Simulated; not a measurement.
# What r²SCAN and CCSD(T) cost for C6H3BrN2

C6H3BrN2 (SMILES N#Cc1ccc(Br)cn1) has 12 atoms, and is taken here as neutral and with spin multiplicity 1. A run at the CCSD(T)/def2-SVP level (159 basis functions) took 57 s, on 4 threads of an Arm Neoverse V2. Every run below took under a minute.

Neighbour distances: C–Br 1.89 Å, C–N 1.16 to 1.34 Å, C–C 1.39 to 1.44 Å, C–H 1.09 to 1.10 Å. Single points, run with an electronic-structure code. Each run used 4 threads of an Arm Neoverse V2.

| Method | Basis | Energy (hartree) | Correlation energy (hartree) | Wall time | Notes |
| --- | --- | --- | --- | --- | --- |
| MP2 | def2-TZVPP (338 functions) | −2911.94830 | −1.58081 | 11 s | 17 frozen orbitals |
| CCSD(T) | def2-SVP (159 functions) | −2911.06058 | −1.38815 | 57 s | 17 frozen orbitals |

No cost ratio is given, since the runs differ in settings.

Another geometry was used too. Neighbour distances: C–Br 1.90 Å, C–N 1.14 to 1.33 Å, C–C 1.38 to 1.42 Å, C–H 1.08 Å. Single point, run with an electronic-structure code. Settings: def2-SVP (159 functions); no search from other starts. r²SCAN-D4 took 2.1 s on 4 threads of an Arm Neoverse V2. Result: energy −2913.31338 hartree.

The CCSD(T)/def2-SVP run was launched with `dft run input.yaml --threads 4 --pin off --max-ram 7830MiB --events-out events.jsonl --progress --plain --runs-dir runs`.

Times are wall-clock times, each measured once on a shared host, where other jobs can slow it. The times of the program are those of a development build of December 2026. Unless noted, its times include a search for a lower state from other starts. Results belong to these settings; their convergence is not shown here.
